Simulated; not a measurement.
What LDA and CCSD(T) cost for GeH2ICl

GeH2ICl (SMILES [Cl][GeH2][I]) has 5 atoms, and is taken here as neutral and with spin multiplicity 1. A run at the CCSD(T)/def2-QZVPP level (301 basis functions) needed 6.0 s, on one NVIDIA H100 GPU and 2 threads of an AMD EPYC 7R13 (Zen 3).

Neighbour distances: Ge–I 2.50 Å, Ge–Cl 2.14 Å, Ge–H 1.53 Å. Single points, run with an electronic-structure code. Settings: core potential.

Method     Basis                       Energy (hartree)  Correlation energy (hartree)  HOMO–LUMO gap (eV)  Dipole (D)  Wall time  Hardware                                            Notes
LDA        def2-TZVPP (168 functions)  −2831.12746       –                             4.31                –           1.1 s      2 threads, AMD EPYC 7R13 (Zen 3)
BLYP-D4    def2-TZVPP (168 functions)  −2836.20726       –                             4.30                –           1.6 s      2 threads, AMD EPYC 7R13 (Zen 3)
B97M-V     def2-TZVPP (168 functions)  −2835.68435       –                             5.02                –           7.0 s      2 threads, AMD EPYC 7R13 (Zen 3)
r²SCAN-D4  def2-TZVPP (168 functions)  −2836.28432       –                             4.95                1.60        4.1 s      2 threads, AMD EPYC 7R13 (Zen 3)                    also forces
HSE06-D4   def2-TZVPP (168 functions)  −2835.80165       –                             5.67                –           2.9 s      2 threads, AMD EPYC 7R13 (Zen 3)
LC-ωPBE    def2-TZVPP (168 functions)  −2835.84388       –                             11.17               –           2.3 s      2 threads, AMD EPYC 7R13 (Zen 3)
PBE0-D4    def2-TZVPP (168 functions)  −2835.81059       –                             6.43                –           3.0 s      2 threads, AMD EPYC 7R13 (Zen 3)
PBE-QIDH   def2-TZVPP (168 functions)  −2835.24476       –                             –                   –           4.7 s      2 threads, AMD EPYC 7R13 (Zen 3)                    18 frozen orbitals
RPA@PBE    def2-TZVPP (168 functions)  −2834.06518       −1.32628                      –                   –           3.5 s      2 threads, AMD EPYC 7R13 (Zen 3)                    18 frozen orbitals
CCSD(T)    def2-TZVPP (168 functions)  −2833.74917       −0.95872                      –                   –           3.7 s      1 × NVIDIA H100 + 2 threads, AMD EPYC 7R13 (Zen 3)  18 frozen orbitals
CCSD(T)    def2-QZVPP (301 functions)  −2834.23008       −1.38338                      –                   –           6.0 s      1 × NVIDIA H100 + 2 threads, AMD EPYC 7R13 (Zen 3)  18 frozen orbitals

On like hardware and at like settings, PBE0-D4/def2-TZVPP took about 2.8 times as long as LDA/def2-TZVPP, PBE-QIDH/def2-TZVPP about 4.4 times and RPA@PBE/def2-TZVPP about 3.3 times. No ratio to LDA/def2-TZVPP is drawn for r²SCAN-D4/def2-TZVPP, CCSD(T)/def2-TZVPP or CCSD(T)/def2-QZVPP, since the runs differ in hardware or settings.

The CCSD(T)/def2-QZVPP run was launched with:
    dft run in.yaml --threads 2 --pin off --events-out ev --progress --plain --max-ram 32768MiB --backend cuda --devices 0, --max-vram 18GiB

Each time is the wall time of a single run on a host shared with other jobs, which makes it rough. Other jobs may have used the GPU too. The times of the program are those of a development build of December 2026. Unless noted, its times include a search for a lower state from other starts. Results belong to these settings; their convergence is not shown here.
